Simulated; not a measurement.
# Timings for C2H6AlBrO: LDA, CCSD(T) and more

C2H6AlBrO has 11 atoms, and is taken here as neutral and with spin multiplicity 1. A run at the CCSD(T)/def2-TZVPP level (267 basis functions) needed 6.1 min, on 4 threads of an Arm Neoverse V1. Every run below took under ten minutes.

Neighbour distances include: Al–Br 2.43 Å, Al–C 2.02 Å, C–O 1.29 to 1.43 Å, Al–H 1.58 to 1.59 Å. Single points, run with an electronic-structure code. Hardware for each run: 4 threads of an Arm Neoverse V1.

| Method | Basis | Energy (hartree) | Correlation energy (hartree) | HOMO–LUMO gap (eV) | Dipole (D) | Wall time | Notes |
| --- | --- | --- | --- | --- | --- | --- | --- |
| LDA | def2-TZVPP (267 functions) | −2965.78132 | – | 3.12 | – | 1.6 s |  |
| BLYP-D4 | def2-TZVPP (267 functions) | −2971.68183 | – | 3.32 | – | 2.8 s |  |
| B97M-V | def2-TZVPP (267 functions) | −2971.15199 | – | 3.88 | – | 14 s |  |
| r²SCAN-D4 | def2-TZVPP (267 functions) | −2971.56314 | – | 3.78 | 5.20 | 7.0 s | also forces |
| BHLYP-D4 | def2-TZVPP (267 functions) | −2971.60302 | – | 7.71 | – | 5.0 s |  |
| HSE06-D4 | def2-TZVPP (267 functions) | −2971.09153 | – | 4.70 | – | 4.7 s |  |
| PBE0-D4 | def2-TZVPP (267 functions) | −2971.10170 | – | 5.48 | – | 4.4 s |  |
| PBE-QIDH | def2-TZVPP (267 functions) | −2970.67299 | – | – | – | 9.0 s | 17 frozen orbitals |
| MP2 | def2-QZVPP (510 functions) | −2969.84334 | −1.29246 | – | – | 40 s | 17 frozen orbitals |
| RPA@PBE | def2-TZVPP (267 functions) | −2969.93380 | −1.52111 | – | – | 7.5 s | 17 frozen orbitals |
| CCSD(T) | def2-TZVPP (267 functions) | −2969.49534 | −1.00811 | – | – | 6.1 min | 17 frozen orbitals |

On like hardware and at like settings, PBE-QIDH/def2-TZVPP took about 5.5 times as long as LDA/def2-TZVPP, RPA@PBE/def2-TZVPP about 4.6 times and CCSD(T)/def2-TZVPP about 220 times. No ratio to LDA/def2-TZVPP is drawn for r²SCAN-D4/def2-TZVPP or MP2/def2-QZVPP, since the runs differ in settings.

The CCSD(T)/def2-TZVPP run was launched with `dft run in.yaml --threads 4 --pin off --events-out ev --progress --plain --max-ram 10444MiB`.

Each time is the wall time of a single run on a host shared with other jobs, which makes it rough. The times of the program are those of a development build of December 2026. Unless noted, its times include a search for a lower state from other starts. Results belong to these settings; their convergence is not shown here.
